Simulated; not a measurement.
# Ba8Zr8NO23: results and run times by method

The system is a supercell of composition Ba8Zr8NO23. A run at the HSE06 level (40 atoms, 1×1×1 shifted k mesh) took 16 s, on one NVIDIA GB200 GPU and 8 threads of an Arm Neoverse V2. Every run below took under five minutes.

Cell: 40 atoms, edges of 8.362 Å, angles of 90°, 14.62 Å³ per atom. Single points with forces, populations and analysis of states, computed with an electronic-structure code. Settings: a 1×1×1 shifted k mesh; spin-polarised; symmetry off.
- PBE (plane waves to 420 eV with PAW): 59 s on 2 threads of an AMD EPYC 7R13 (Zen 3); gap 0.51 eV, largest force 0.027 eV/Å, net moment 1.00 μB
- r²SCAN (plane waves to 500 eV with PAW): 1.9 min on 2 threads of an AMD EPYC 7R13 (Zen 3); gap 1.18 eV, largest force 0.273 eV/Å, net moment 1.00 μB
- HSE06 (plane waves to 420 eV with PAW): 16 s on one NVIDIA GB200 GPU and 8 threads of an Arm Neoverse V2; gap 2.21 eV, largest force 0.423 eV/Å, net moment 1.00 μB
- PBE0 (plane waves to 420 eV with PAW): 56 s on one NVIDIA H100 GPU and 2 threads of an AMD EPYC 7R13 (Zen 3); gap 3.00 eV, largest force 0.429 eV/Å, net moment 1.00 μB

No ratio to PBE is drawn for r²SCAN, HSE06 or PBE0, since the runs differ in hardware or settings. The gap is 1.70 eV wider with HSE06 than with PBE.

The HSE06 run was launched with `dft run in.yaml --threads 8 --pin off --max-ram 118750MiB --runs-dir r --events-out ev --progress --plain --backend cuda --devices 0, --max-vram 170GiB`.

Each time is the wall time of a single run on a host shared with other jobs, which makes it rough. Other jobs may have used the GPU too. The program was a development build of December 2026, and later builds may differ in speed. With spin, its times can include a search for a lower state. Gaps lie between the cell's highest filled and lowest empty level on the k mesh. The 1×1×1 mesh is coarse, and a denser one would cost more. Results belong to these settings; their convergence is not shown here.
